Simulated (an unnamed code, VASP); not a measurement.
# How long does r²SCAN take for BaV?

The system is a crystal of composition BaV. A relaxation of cell and atoms at the r²SCAN level (2 atoms, 6×6×6 k mesh) needed 83 s in the unnamed code, on 1 thread of an Arm Neoverse V1.

Starting cell: 2 atoms, space group Pm-3m, edges of 3.496 Å, angles of 90°, 21.37 Å³ per atom. Relaxation of cell and atoms, run with the unnamed code. Further output: populations. Settings: plane waves to 500 eV with PAW; a 6×6×6 k mesh; spin-polarised. r²SCAN took 83 s on 1 thread of an Arm Neoverse V1. Result: relaxed volume 37.03 Å³/atom, no gap, net moment 4.79 μB.

Starting cell: 2 atoms, space group Pm-3m, edges of 4.141 Å, angles of 90°, 35.51 Å³ per atom. Relaxation of cell and atoms, computed with VASP 6.6.1. Further output: populations. Settings: plane waves to 500 eV with PAW (Ba_sv, V_sv); a 10×10×10 k mesh; spin-polarised; PBE. Result: relaxed volume 36.49 Å³/atom, no gap, net moment 4.66 μB.

A busy host probably lengthened the run of PBE.

The r²SCAN run was launched with `dft run input.yaml --threads 1 --pin off --max-ram 2560MiB --backend cpu --events-out ev --progress --plain --runs-dir out`.

Each time is the wall time of a single run on a host shared with other jobs, which makes it rough. The unnamed code was a development build of December 2026, and later builds may differ in speed. With spin, its times can include a search for a lower state. Some runs may not have reached the lowest state. The results hold for the settings shown, and need not be converged.
